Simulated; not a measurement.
# What r²SCAN and HSE06 cost for In28P26

The system is a supercell of composition In28P26 with a charge of −1 per cell. A run at the HSE06 level (54 atoms, 1×1×1 shifted k mesh) took 60 s, on one NVIDIA H100 GPU and 4 threads of an AMD EPYC 7R13 (Zen 3), building on an earlier run.

Cell: 54 atoms, edges of 12.533 Å, angles of 60°, 25.78 Å³ per atom. Single points with forces, run with an electronic-structure code. Settings: spin-polarised; total moment held. Each run used one NVIDIA H100 GPU and 4 threads of an AMD EPYC 7R13 (Zen 3).
- r²SCAN (plane waves to 500 eV with PAW (an earlier set); 2×2×2 shifted mesh): 9.8 s; no gap, largest force 0.113 eV/Å, net moment 1.00 μB
- HSE06 (plane waves to 420 eV with PAW (an earlier set); 1×1×1 shifted mesh; started from an earlier run; also populations, field gradients and analysis of states): 60 s; largest force 0.499 eV/Å

No cost ratio is given, since the runs differ in settings. At one k point in this cell, the results of HSE06 may be off.

Each time is the wall time of a single run on a host shared with other jobs, which makes it rough. Other jobs may have used the GPU too. The program was a development build of December 2026, and later builds may differ in speed. With spin, its times can include a search for a lower state. Results belong to these settings; their convergence is not shown here.
